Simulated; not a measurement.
# How long does CCSD(T) take for PSO2?

PSO2 has 4 atoms, and is taken here as neutral and with spin multiplicity 2. A run at the CCSD(T)/def2-SVP level (64 basis functions) took 5.1 s, on 1 thread of an Intel Xeon 6975P-C (Granite Rapids).

Neighbour distances: P–S 2.57 Å, S–O 1.65 Å, P–O 1.48 to 1.78 Å. Single points, computed with an electronic-structure code. Settings: unrestricted. Hardware for each run: 1 thread of an Intel Xeon 6975P-C (Granite Rapids).

| Method | Basis | Energy (hartree) | Correlation energy (hartree) | Wall time | Notes |
| --- | --- | --- | --- | --- | --- |
| MP2 | def2-TZVPP (146 functions) | −888.81953 | −0.76557 | 8.7 s | 12 frozen orbitals |
| CCSD(T) | def2-SVP (64 functions) | −888.21753 | −0.63870 | 5.1 s | 12 frozen orbitals |

No cost ratio is given, since the runs differ in settings.

Another geometry was used too. Neighbour distances: P–S 2.34 Å, S–O 1.58 Å, P–O 1.44 to 1.86 Å. Single point, run with an electronic-structure code. Settings: def2-SVP (64 functions); unrestricted; no search from other starts. r²SCAN-D4 took 1.4 s on 1 thread of an Intel Xeon 6975P-C (Granite Rapids). Result: energy −889.47199 hartree.

The CCSD(T)/def2-SVP run was launched with `dft run input.yaml --threads 1 --pin off --max-ram 2610MiB --events-out events.jsonl --progress --plain --runs-dir runs`.

Times are wall-clock times, each measured once on a host shared with other jobs, which makes it rough. The times of the program are those of a development build of December 2026. Unless noted, its times include a search for a lower state from other starts. The results hold for the settings shown, and need not be converged.
